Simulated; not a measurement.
# SiHOCl: results and run times by method

SiHOCl (SMILES Cl.[O+]#[Si-]) has 4 atoms, and is taken here as neutral and with spin multiplicity 1. A run at the r²SCAN-D4/def2-SVP level (55 basis functions) needed 2.3 s, on 1 thread of an AMD EPYC (Zen 3). Every run below took under ten seconds.

Neighbour distances: Si–O 1.51 Å, Cl–H 1.31 Å. No bond of normal length joins HCl and SiO, which come within 1.60 Å. Single points, computed with an electronic-structure code. Each run used 1 thread of an AMD EPYC (Zen 3).
- r²SCAN-D4 (def2-SVP, 55 functions; no search from other starts): 2.3 s; energy −825.13445 hartree
- HF (STO-3G, 24 functions): 0.35 s; energy −814.56270 hartree

No cost ratio is given, since the runs differ in settings.

The r²SCAN-D4/def2-SVP run was launched with `dft run input.yaml --threads 1 --pin off --max-ram 2610MiB --events-out events.jsonl --progress --plain --runs-dir runs`.

Times are wall-clock times, each measured once on a host shared with other jobs, which makes it rough. The program was a development build of December 2026, and later builds may differ in speed. Unless noted, its times include a search for a lower state from other starts. The results hold for the settings shown, and need not be converged.
